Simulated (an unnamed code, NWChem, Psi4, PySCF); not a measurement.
# The cost of calculations on MgN2H4

MgN2H4 (SMILES [NH2][Mg][NH2]) has 7 atoms, and is taken here as neutral and with spin multiplicity 1. A run at the CCSD(T)/def2-QZVPP level (297 basis functions) needed 3.0 s in the unnamed code, on one NVIDIA H100 GPU and 2 threads of an AMD EPYC 7R13 (Zen 3).

Neighbour distances: Mg–N 1.89 Å, N–H 1.01 Å. Single points, computed with the unnamed code.

| Method | Basis | Energy (hartree) | Correlation energy (hartree) | HOMO–LUMO gap (eV) | Dipole (D) | Wall time | Hardware | Notes |
| --- | --- | --- | --- | --- | --- | --- | --- | --- |
| PBE-D4 | def2-TZVPP (150 functions) | −311.81731 | – | 3.41 | 0.01 | 1.1 s | 2 threads, AMD EPYC 7R13 (Zen 3) | also forces |
| r²SCAN-D4 | def2-TZVPP (150 functions) | −311.98811 | – | 4.14 | 0.01 | 1.9 s | 2 threads, AMD EPYC 7R13 (Zen 3) | also forces |
| B3LYP-D4 | def2-TZVPP (150 functions) | −312.10985 | – | 4.93 | 0.01 | 1.5 s | 2 threads, AMD EPYC 7R13 (Zen 3) | also forces |
| PBE0-D4 | def2-TZVPP (150 functions) | −311.84095 | – | 5.45 | – | 1.2 s | 2 threads, AMD EPYC 7R13 (Zen 3) |  |
| ωB97M-V | def2-TZVPP (150 functions) | −312.01858 | – | 9.09 | 0.01 | 4.2 s | 2 threads, AMD EPYC 7R13 (Zen 3) | also forces |
| B2PLYP | def2-TZVPP (150 functions) | −311.92686 | – | – | – | 1.9 s | 2 threads, AMD EPYC 7R13 (Zen 3) | 3 frozen orbitals |
| CCSD(T) | def2-TZVPP (150 functions) | −311.60624 | −0.68651 | – | – | 1.7 s | 1 × NVIDIA H100 + 2 threads, AMD EPYC 7R13 (Zen 3) | 3 frozen orbitals |
| CCSD(T) | def2-QZVPP (297 functions) | −311.69459 | −0.75966 | – | – | 3.0 s | 1 × NVIDIA H100 + 2 threads, AMD EPYC 7R13 (Zen 3) | 3 frozen orbitals |

With matching settings and hardware, r²SCAN-D4/def2-TZVPP took about 1.7 times as long as PBE-D4/def2-TZVPP, and ωB97M-V/def2-TZVPP about 3.8 times. No ratio to PBE-D4/def2-TZVPP is drawn for some of the others, since the runs differ in hardware or settings.

Neighbour distances: Mg–N 1.89 Å, N–H 1.01 Å. Single points, run with NWChem 7.3.0.

| Method | Basis | Energy (hartree) | Correlation energy (hartree) | Hardware | Notes |
| --- | --- | --- | --- | --- | --- |
| BP86 | pcseg-2 (135 functions) | −312.10239 | – | 1 thread, AMD EPYC 9R14 (Zen 4) |  |
| r²SCAN | cc-pVDZ (66 functions) | −311.92708 | – | 1 thread, Intel Xeon Platinum 8375C (Ice Lake) |  |
| PBE0-D3(BJ) | 6-31+G* | −311.76817 | – | 1 thread, AMD EPYC 9R45 (Zen 5) |  |
| MP2 | 6-31G* (54 functions) | −311.20155 | −0.36595 | 1 thread, AMD EPYC 9R45 (Zen 5) | 3 frozen orbitals |

No ratio to BP86/pcseg-2 is drawn for r²SCAN/cc-pVDZ, PBE0-D3(BJ)/6-31+G* or MP2/6-31G*, since the runs differ in hardware and settings.

The geometry is the same as just above. Single points, computed with Psi4 1.11.

| Method | Basis | Energy (hartree) | Correlation energy (hartree) | HOMO–LUMO gap (eV) | Hardware | Notes |
| --- | --- | --- | --- | --- | --- | --- |
| MS0 | 6-311G** (86 functions) | −312.47132 | – | 3.97 | 1 thread, Intel Xeon Platinum 8223CL (Skylake/Cascade Lake) | sfX2C; density fitting |
| PBE0 | def2-SVP (66 functions) | −311.62814 | – | 5.41 | 1 thread, Intel Xeon Platinum 8259CL (Cascade Lake) |  |
| B2PLYP | pcseg-2 (135 functions) | −311.88276 | – | – | 1 thread, Intel Xeon 6975P-C (Granite Rapids) | 3 frozen orbitals; density fitting for correlation |
| CCSD(T) | 6-31+G* (66 functions) | −311.25447 | −0.40639 | – | 1 thread, Intel Xeon Platinum 8175M (Skylake) | 3 frozen orbitals |

No ratio to MS0/6-311G** is drawn for PBE0/def2-SVP, B2PLYP/pcseg-2 or CCSD(T)/6-31+G*, since the runs differ in hardware and settings.

The geometry is the same as just above. Single points, run with PySCF 2.14.0. Hardware for each run: 1 thread of an Intel Xeon at 2.7 GHz.

| Method | Basis | Energy (hartree) | Correlation energy (hartree) | HOMO–LUMO gap (eV) | Notes |
| --- | --- | --- | --- | --- | --- |
| TPSS | pcseg-1 (58 functions) | −312.00383 | – | 3.39 | also forces |
| HF | def2-SVP (66 functions) | −310.70976 | – | 10.83 | also forces |
| PBE0 | def2-SVP (66 functions) | −311.62814 | – | 5.41 | also forces |
| B2PLYP | pcseg-2 (135 functions) | −311.88279 | – | – | 3 frozen orbitals |
| CCSD(T) | 6-31+G* (66 functions) | −311.25447 | −0.40639 | – | 3 frozen orbitals |

No ratio to TPSS/pcseg-1 is drawn for PBE0/def2-SVP, B2PLYP/pcseg-2 or CCSD(T)/6-31+G*, since the runs differ in settings.

The CCSD(T)/def2-QZVPP run was launched with `dft run in.yaml --threads 2 --pin off --events-out ev --progress --plain --max-ram 20480MiB --backend cuda --devices 0, --max-vram 18GiB`.

Each time is the wall time of a single run on a shared host, where other jobs can slow it. Other jobs may have used the GPU too. The times of the unnamed code are those of a development build of December 2026. Unless noted, its times include a search for a lower state from other starts. The results hold for the settings shown, and need not be converged.
